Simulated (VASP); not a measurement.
# K3BiO3: results and run times by method

The system is a crystal of composition K3BiO3. A run at the r²SCAN level (7 atoms, 8×4×6 k mesh) needed 29 min in VASP, with 1 MPI rank on an Intel Xeon.

Cell: 7 atoms, space group Pm, edges of 4.015, 7.331 and 5.492 Å, angles of 90°, 23.09 Å³ per atom. Single points with forces and stress, computed with VASP 6.6.1. Settings: an 8×4×6 k mesh; no spin polarisation.

| Method | Basis | Gap (eV) | Pressure (GPa) | Largest force (eV/Å) | Wall time | Hardware |
| --- | --- | --- | --- | --- | --- | --- |
| PBE | PAW (Bi_d, K_sv, O), 600 eV | 1.23 | 0.1 | 0.079 | 6.8 min | 1 MPI rank, AMD EPYC (Zen 5) |
| r²SCAN | PAW (Bi_d, K_sv, O), 660 eV | 1.49 | −1.6 | 0.290 | 29 min | 1 MPI rank, Intel Xeon |

No cost ratio is given, since the runs differ in hardware and settings. The time of r²SCAN includes a first step with PBE, which took 10 min.

Each step of the r²SCAN run was launched with `mpirun -np 1 vasp_std > vasp.out`.

Each time is the wall time of a single run on a shared host, where other jobs can slow it. Gaps are read on the k mesh, which can miss the band edges. The results hold for the settings shown, and need not be converged.
